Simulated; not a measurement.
# What r²SCAN and CCSD(T) cost for CH6GaNSi

CH6GaNSi has 10 atoms, and is taken here as neutral and with spin multiplicity 1. A run at the CCSD(T)/def2-SVP level (108 basis functions) finished in 16 s, on 2 threads of an Intel Xeon at 2.5 GHz (Skylake/Cascade Lake).

Neighbour distances include: Ga–N 1.92 Å, Si–N 1.74 Å, C–N 1.46 Å, Si–H 1.50 Å. Single points, run with an electronic-structure code. Each run used 2 threads of an Intel Xeon at 2.5 GHz (Skylake/Cascade Lake).

| Method | Basis | Energy (hartree) | Correlation energy (hartree) | Wall time | Notes |
| --- | --- | --- | --- | --- | --- |
| MP2 | def2-TZVPP (236 functions) | −2308.78621 | −0.71962 | 14 s | 16 frozen orbitals |
| CCSD(T) | def2-SVP (108 functions) | −2308.27555 | −0.66973 | 16 s | 16 frozen orbitals |

No cost ratio is given, since the runs differ in settings.

Another geometry was used too. Neighbour distances include: Ga–N 1.96 Å, Si–N 1.72 Å, C–N 1.46 Å, Si–H 1.48 Å. Single point, computed with an electronic-structure code. Settings: def2-SVP (108 functions); no search from other starts. r²SCAN-D4 took 4.5 s on 2 threads of an Intel Xeon at 2.5 GHz (Skylake/Cascade Lake). Result: energy −2310.32868 hartree.

The CCSD(T)/def2-SVP run was launched with `dft run input.yaml --threads 2 --pin off --max-ram 4350MiB --events-out events.jsonl --progress --plain --runs-dir runs`.

Each time is the wall time of a single run on a host shared with other jobs, which makes it rough. The program was a development build of December 2026, and later builds may differ in speed. Unless noted, its times include a search for a lower state from other starts. Results belong to these settings; their convergence is not shown here.
